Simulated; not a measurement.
# Al19: results and run times by method

The system is a slab of composition Al19. A relaxation of the atoms at the r²SCAN level (19 atoms, 12×4×1 k mesh) took 4.9 min, on 2 threads of an Intel Xeon Platinum 8488C (Sapphire Rapids). Every run below took under ten minutes.

Starting cell: 19 atoms, edges of 2.864, 2.864 and 56.450 Å, angles of 90°. Relaxations of the atoms, run with an electronic-structure code. Further output: fields on a grid. Settings: plane waves to 420 eV with PAW; a 20×20×1 k mesh; no spin polarisation.

| Method | Gap (eV) | Wall time | Hardware |
| --- | --- | --- | --- |
| LDA | none | 3.2 min | 8 threads, Arm Neoverse N1 |
| PBE | none | 60 s | 8 threads, Arm Neoverse V2 |

No cost ratio is given, since the runs differ in hardware.

Another structure of this composition, at the start: 19 atoms, edges of 2.822, 9.682 and 24.847 Å, angles of 90°, 90° and 98.4°. Relaxation of the atoms, computed with an electronic-structure code. Further output: fields on a grid. Settings: plane waves to 500 eV with PAW; a 12×4×1 k mesh; no spin polarisation. r²SCAN took 4.9 min on 2 threads of an Intel Xeon Platinum 8488C (Sapphire Rapids). Result: no gap.

The r²SCAN run was launched with `dft run input.yaml --threads 2 --pin off --max-ram 5120MiB --backend cpu --events-out ev --progress --plain --runs-dir out`.

Times are wall-clock times, each measured once on a shared host, where other jobs can slow it. The program was a development build of December 2026, and later builds may differ in speed. The results hold for the settings shown, and need not be converged.
